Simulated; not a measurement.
# Timings for CH7NSiZn: BLYP, CCSD(T) and more

CH7NSiZn has 11 atoms, and is taken here as neutral and with spin multiplicity 1. A run at the CCSD(T)/def2-TZVPP level (266 basis functions) finished in 3.4 min, on 4 threads of an Arm Neoverse V2.

Neighbour distances include: Si–N 1.72 Å, C–N 1.45 Å, Si–H 1.49 to 1.50 Å, N–H 1.01 Å. No bond of normal length joins CH7NSi and Zn, which come within 3.25 Å. Single points, computed with an electronic-structure code. Each run used 4 threads of an Arm Neoverse V2.

| Method | Basis | Energy (hartree) | Correlation energy (hartree) | HOMO–LUMO gap (eV) | Dipole (D) | Wall time | Notes |
| --- | --- | --- | --- | --- | --- | --- | --- |
| BLYP-D4 | def2-TZVPP (266 functions) | −2166.07210 | – | 4.22 | – | 2.7 s |  |
| revPBE-D4 | def2-TZVPP (266 functions) | −2165.82643 | – | 4.28 | – | 2.5 s |  |
| B97M-V | def2-TZVPP (266 functions) | −2165.57250 | – | 4.45 | – | 11 s |  |
| r²SCAN-D4 | def2-TZVPP (266 functions) | −2165.90526 | – | 4.78 | 1.03 | 6.0 s | also forces |
| BHLYP-D4 | def2-TZVPP (266 functions) | −2165.92518 | – | 7.17 | – | 4.1 s |  |
| HSE06-D4 | def2-TZVPP (266 functions) | −2165.51204 | – | 5.10 | – | 4.4 s |  |
| PBE0-D4 | def2-TZVPP (266 functions) | −2165.52663 | – | 5.86 | – | 3.9 s |  |
| B2PLYP | def2-TZVPP (266 functions) | −2165.52511 | – | – | – | 7.0 s | 16 frozen orbitals |
| MP2 | def2-QZVPP (494 functions) | −2164.33377 | −1.09124 | – | – | 27 s | 16 frozen orbitals |
| RPA@PBE | def2-TZVPP (266 functions) | −2164.65869 | −1.54081 | – | – | 6.5 s | 16 frozen orbitals |
| CCSD(T) | def2-TZVPP (266 functions) | −2164.24232 | −1.05409 | – | – | 3.4 min | 16 frozen orbitals |

With matching settings and hardware, B2PLYP/def2-TZVPP took about 2.6 times as long as BLYP-D4/def2-TZVPP, RPA@PBE/def2-TZVPP about 2.5 times and CCSD(T)/def2-TZVPP about 77 times. No ratio to BLYP-D4/def2-TZVPP is drawn for r²SCAN-D4/def2-TZVPP or MP2/def2-QZVPP, since the runs differ in settings.

The CCSD(T)/def2-TZVPP run was launched with `dft run in.yaml --threads 4 --pin off --events-out ev --progress --plain --max-ram 10444MiB`.

Times are wall-clock times, each measured once on a host shared with other jobs, which makes it rough. The times of the program are those of a development build of December 2026. Unless noted, its times include a search for a lower state from other starts. Results belong to these settings; their convergence is not shown here.
